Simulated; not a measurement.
InSi20H32: results and run times by method

InSi20H32 has 53 atoms, and is taken here with a charge of −1 and with spin multiplicity 3, which need not be its ground state. A run at the PBE-QIDH/def2-SVP level (546 basis functions) took 25 s, on one NVIDIA H100 GPU and 2 threads of an AMD EPYC 7R13 (Zen 3), building on an earlier run. Every run below took under a minute.

Neighbour distances: In–Si 2.57 to 2.65 Å, Si–Si 2.35 to 2.37 Å, Si–H 1.50 to 1.52 Å. Single points, run with an electronic-structure code. Settings: def2-SVP (546 functions); unrestricted; no search from other starts; density fitting; core potential. Each run used one NVIDIA H100 GPU and 2 threads of an AMD EPYC 7R13 (Zen 3).

Method    Energy (hartree)  Wall time  Notes
PBE-D4    −5994.68247       23 s       started from an earlier run
PBE0-D4   −5995.27741       26 s
PBE-QIDH  −5992.97733       25 s       104 frozen orbitals; started from an earlier run

No ratio to PBE-D4 is drawn for PBE0-D4 or PBE-QIDH, because of different settings or a start from an earlier run. The highest filled level lies above zero in at least one run, where the extra charge is then held only by the finite basis.

The PBE-QIDH run was launched with:
    dft run in.yaml --threads 2 --pin off --events-out ev --progress --plain --max-ram 32768MiB --backend cuda --devices 0, --max-vram 18GiB

Times are wall-clock times, each measured once on a shared host, where other jobs can slow it. Other jobs may have used the GPU too. The times of the program are those of a development build of December 2026. Results belong to these settings; their convergence is not shown here.
